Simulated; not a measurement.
# How long does CCSD(T) take for AlB2H2F?

AlB2H2F (SMILES [F][Al]1[BH][BH]1) has 6 atoms, and is taken here as neutral and with spin multiplicity 1. A run at the CCSD(T)/def2-TZVPP level (163 basis functions) took 54 s, on 1 thread of an Intel Xeon at 2.5 GHz (Skylake/Cascade Lake). Every run below took under a minute.

Neighbour distances: Al–F 1.66 Å, Al–B 2.08 Å, B–B 1.49 Å, B–H 1.20 Å. Single points, run with an electronic-structure code. Each one ran with 1 thread of an Intel Xeon at 2.5 GHz (Skylake/Cascade Lake).
- PBE0 (def2-TZVPD, 175 functions; also forces): 10 s; energy −392.94486 hartree, HOMO–LUMO gap 4.10 eV, dipole 0.94 D
- CCSD(T) (def2-TZVPP, 163 functions; 8 frozen orbitals): 54 s; energy −392.50128 hartree, correlation energy −0.57792 hartree

No cost ratio is given, since the runs differ in settings.

Another geometry was used too. Neighbour distances: Al–F 1.67 Å, Al–B 2.06 Å, B–B 1.49 Å, B–H 1.17 Å. Single point, run with an electronic-structure code. Settings: def2-SVP (70 functions); no search from other starts. r²SCAN-D4 took 2.8 s on 1 thread of an Intel Xeon at 2.5 GHz (Skylake/Cascade Lake). Result: energy −392.85046 hartree, HOMO–LUMO gap 2.18 eV.

The CCSD(T)/def2-TZVPP run was launched with `dft run input.yaml --threads 1 --pin off --max-ram 2610MiB --events-out events.jsonl --progress --plain --runs-dir runs`.

Times are wall-clock times, each measured once on a shared host, where other jobs can slow it. The times of the program are those of a development build of December 2026. Unless noted, its times include a search for a lower state from other starts. The results hold for the settings shown, and need not be converged.
